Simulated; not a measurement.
# CH9N3Si: results and run times by method

CH9N3Si (SMILES NCN[SiH2]N) has 14 atoms, and is taken here as neutral and with spin multiplicity 1. A run at the CCSD(T)/def2-TZVPP level (292 basis functions) took 4.5 min, on 4 threads of an Arm Neoverse V2. Every run below took under five minutes.

Neighbour distances include: Si–N 1.71 to 1.72 Å, C–N 1.43 to 1.45 Å, Si–H 1.48 to 1.49 Å, N–H 1.01 Å. Single points, computed with an electronic-structure code. Each run used 4 threads of an Arm Neoverse V2.

| Method | Basis | Energy (hartree) | Correlation energy (hartree) | HOMO–LUMO gap (eV) | Dipole (D) | Wall time | Notes |
| --- | --- | --- | --- | --- | --- | --- | --- |
| PBE-D4 | def2-TZVPP (292 functions) | −497.01226 | – | 5.19 | 1.80 | 2.6 s | also forces |
| r²SCAN-D4 | def2-TZVPP (292 functions) | −497.27274 | – | 6.05 | 1.82 | 4.9 s | also forces |
| PBE0-D4 | def2-TZVPP (292 functions) | −497.06013 | – | 7.38 | – | 3.0 s |  |
| ωB97M-V | def2-TZVPP (292 functions) | −497.30282 | – | 11.17 | 1.84 | 11 s | also forces |
| ωB97X-V | def2-TZVPP (292 functions) | −497.30793 | – | 11.67 | – | 7.5 s |  |
| B2PLYP | def2-TZVPP (292 functions) | −497.12633 | – | – | – | 6.0 s | 9 frozen orbitals |
| MP2 | def2-QZVPP (568 functions) | −496.56807 | −1.00969 | – | – | 28 s | 9 frozen orbitals |
| CCSD(T) | def2-TZVPP (292 functions) | −496.56466 | −1.02626 | – | – | 4.5 min | 9 frozen orbitals |

On like hardware and at like settings, r²SCAN-D4/def2-TZVPP took about 1.9 times as long as PBE-D4/def2-TZVPP, and ωB97M-V/def2-TZVPP about 4.2 times. No ratio to PBE-D4/def2-TZVPP is drawn for the other higher levels, since the runs differ in settings.

The CCSD(T)/def2-TZVPP run was launched with `dft run in.yaml --threads 4 --pin off --events-out ev --progress --plain --max-ram 10444MiB`.

Each time is the wall time of a single run on a shared host, where other jobs can slow it. The times of the program are those of a development build of December 2026. Unless noted, its times include a search for a lower state from other starts. Results belong to these settings; their convergence is not shown here.
